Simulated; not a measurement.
# CsRu2P2: results and run times by method

The system is a crystal of composition CsRu2P2. A relaxation of cell and atoms at the r²SCAN level (5 atoms, 14×14×14 k mesh) needed 7.6 min, on 1 thread of an AMD EPYC 7R43 (Zen 3). Every run below took under ten minutes.

Starting cell: 5 atoms, space group I4/mmm, edges of 7.589 Å, angles of 149.1°, 149.1° and 44.3°, 22.99 Å³ per atom. Relaxations of cell and atoms, run with an electronic-structure code. Settings: a 14×14×14 k mesh; no spin polarisation.

| Method | Basis | Relaxed volume (Å³/atom) | Gap (eV) | Wall time | Hardware |
| --- | --- | --- | --- | --- | --- |
| PBE | PAW, 420 eV | 23.32 | none | 97 s | 1 thread, Intel Xeon 6975P-C (Granite Rapids) |
| r²SCAN | PAW, 500 eV | 22.93 | none | 7.6 min | 1 thread, AMD EPYC 7R43 (Zen 3) |

No cost ratio is given, since the runs differ in hardware and settings.

The r²SCAN run was launched with `dft run input.yaml --threads 1 --pin off --max-ram 2560MiB --backend cpu --events-out ev --progress --plain --runs-dir out`.

Times are wall-clock times, each measured once on a shared host, where other jobs can slow it. The program was a development build of December 2026, and later builds may differ in speed. Results belong to these settings; their convergence is not shown here.
